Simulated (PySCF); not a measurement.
# The cost of calculations on C3H13AlO2Si

C3H13AlO2Si (SMILES C[Si](C)(C)[O][AlH2-][OH2+]) has 20 atoms, and is taken here as neutral and with spin multiplicity 1. A run at the ωB97X-D3(BJ)/ma-def2-SVP level (199 basis functions) finished in 15 s in PySCF, on 1 thread of an Intel Xeon Platinum 8375C (Ice Lake).

Neighbour distances include: Si–O 1.66 Å, Al–O 1.75 to 2.02 Å, Si–C 1.88 Å, Al–H 1.59 to 1.60 Å. Single points, computed with PySCF 2.14.0 (with in-house routines). Settings: density fitting. Each one ran with 1 thread of an Intel Xeon Platinum 8375C (Ice Lake).

| Method | Basis | Energy (hartree) | HOMO–LUMO gap (eV) | Dipole (D) | Wall time | Notes |
| --- | --- | --- | --- | --- | --- | --- |
| M06-2X | def2-SV(P) (132 functions) | −804.08696 | 9.27 | 3.82 | 14 s |  |
| ωB97X-D3(BJ) | ma-def2-SVP (199 functions) | −804.48972 | 10.98 | 4.26 | 15 s | continuum solvent, dichloromethane |

No cost ratio is given, since the runs differ in settings.

Each time is the wall time of a single run on a shared host, where other jobs can slow it. The results hold for the settings shown, and need not be converged.
